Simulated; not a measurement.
# Timings for C4H6BNOS: r²SCAN, CCSD(T) and more

C4H6BNOS (SMILES Bc1ncsc1OC) has 14 atoms, and is taken here as neutral and with spin multiplicity 1. A run at the CCSD(T)/def2-SVP level (146 basis functions) finished in 67 s, on 2 threads of an Arm Neoverse V2.

Neighbour distances include: C–S 1.75 to 1.78 Å, C–O 1.32 to 1.42 Å, C–N 1.28 to 1.39 Å, C–C 1.40 Å. Single points, run with an electronic-structure code. Each run used 2 threads of an Arm Neoverse V2.

| Method | Basis | Energy (hartree) | Correlation energy (hartree) | Wall time | Notes |
| --- | --- | --- | --- | --- | --- |
| MP2 | def2-TZVPP (343 functions) | −707.91489 | −1.34714 | 22 s | 12 frozen orbitals |
| CCSD(T) | def2-SVP (146 functions) | −707.25809 | −1.18359 | 67 s | 12 frozen orbitals |

No cost ratio is given, since the runs differ in settings.

Another geometry was used too. Neighbour distances include: C–S 1.74 to 1.76 Å, C–O 1.33 to 1.41 Å, C–N 1.27 to 1.37 Å, C–C 1.39 Å. Single point, computed with an electronic-structure code. Settings: def2-SVP (146 functions); no search from other starts. r²SCAN-D4 took 3.6 s on 2 threads of an Arm Neoverse V2. Result: energy −708.45282 hartree, HOMO–LUMO gap 3.83 eV.

The CCSD(T)/def2-SVP run was launched with `dft run input.yaml --threads 2 --pin off --max-ram 5220MiB --events-out events.jsonl --progress --plain --runs-dir runs`.

Times are wall-clock times, each measured once on a shared host, where other jobs can slow it. The times of the program are those of a development build of December 2026. Unless noted, its times include a search for a lower state from other starts. Results belong to these settings; their convergence is not shown here.
